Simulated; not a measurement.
# C2H4OSi at 6 levels of theory: results, times and hardware

C2H4OSi (SMILES C[Si]#CO) has 8 atoms, and is taken here as neutral and with spin multiplicity 1. A run at the CCSD(T)/def2-TZVPP level (191 basis functions) needed 96 s, on 2 threads of an Arm Neoverse N1. Every run below took under five minutes.

Neighbour distances: Si–C 1.69 to 1.92 Å, C–O 1.28 Å, O–H 0.97 Å, C–H 1.09 Å. Single points, computed with an electronic-structure code. Settings: def2-TZVPP (191 functions). Each one ran with 2 threads of an Arm Neoverse N1.

| Method | Energy (hartree) | Correlation energy (hartree) | HOMO–LUMO gap (eV) | Wall time | Notes |
| --- | --- | --- | --- | --- | --- |
| PBE-D4 | −442.96786 | – | – | 3.2 s |  |
| r²SCAN-D4 | −443.17720 | – | – | 6.0 s |  |
| B3LYP-D4 | −443.31994 | – | – | 4.6 s |  |
| PBE0-D4 | −442.99000 | – | 4.00 | 4.6 s |  |
| ωB97M-V | −443.20407 | – | – | 15 s |  |
| CCSD(T) | −442.53615 | −0.74037 | – | 96 s | 8 frozen orbitals |

On like hardware and at like settings, r²SCAN-D4 took about 1.9 times as long as PBE-D4, ωB97M-V about 4.8 times and CCSD(T) about 30 times.

The CCSD(T) run was launched with `dft run in.yaml --threads 2 --pin off --events-out ev --progress --plain --max-ram 4352MiB`.

Times are wall-clock times, each measured once on a host shared with other jobs, which makes it rough. The program was a development build of December 2026, and later builds may differ in speed. Unless noted, its times include a search for a lower state from other starts. The results hold for the settings shown, and need not be converged.
